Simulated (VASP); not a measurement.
# Timings for Ir3Sn6: PBEsol and r²SCAN

The system is a slab of composition Ir3Sn6. A run at the r²SCAN level (9 atoms, 5×5×1 k mesh) took 42 min in VASP, with 1 MPI rank on an Intel Xeon Platinum 8259CL (Cascade Lake).

Cell: 9 atoms, edges of 4.482, 4.482 and 23.922 Å, angles of 90°. Single point with forces and stress, computed with VASP 6.6.1. Settings: plane waves to 400 eV with PAW (Ir, Sn_d); a 4×4×1 k mesh; no spin polarisation. PBEsol took 4.3 min with 1 MPI rank on an AMD EPYC 7R13 (Zen 3). Result: no gap, largest force 2.543 eV/Å.

The forces show that the atoms are well away from equilibrium. A busy host probably lengthened the run of PBEsol.

Another structure of this composition: 9 atoms, edges of 4.482, 4.482 and 24.063 Å, angles of 90°, 90° and 60°. Single point with forces and stress, run with VASP 6.6.1. Settings: plane waves to 520 eV with PAW (Ir, Sn_d); a 5×5×1 k mesh; no spin polarisation. r²SCAN took 42 min with 1 MPI rank on an Intel Xeon Platinum 8259CL (Cascade Lake). Result: no gap, largest force 2.086 eV/Å.

The forces show that the atoms are well away from equilibrium. The time of r²SCAN includes a first step with PBE, which took 9.1 min.

Each step of the r²SCAN run was launched with `mpirun -np 1 vasp_std > vasp.out`.

Each time is the wall time of a single run on a host shared with other jobs, which makes it rough. Results belong to these settings; their convergence is not shown here.
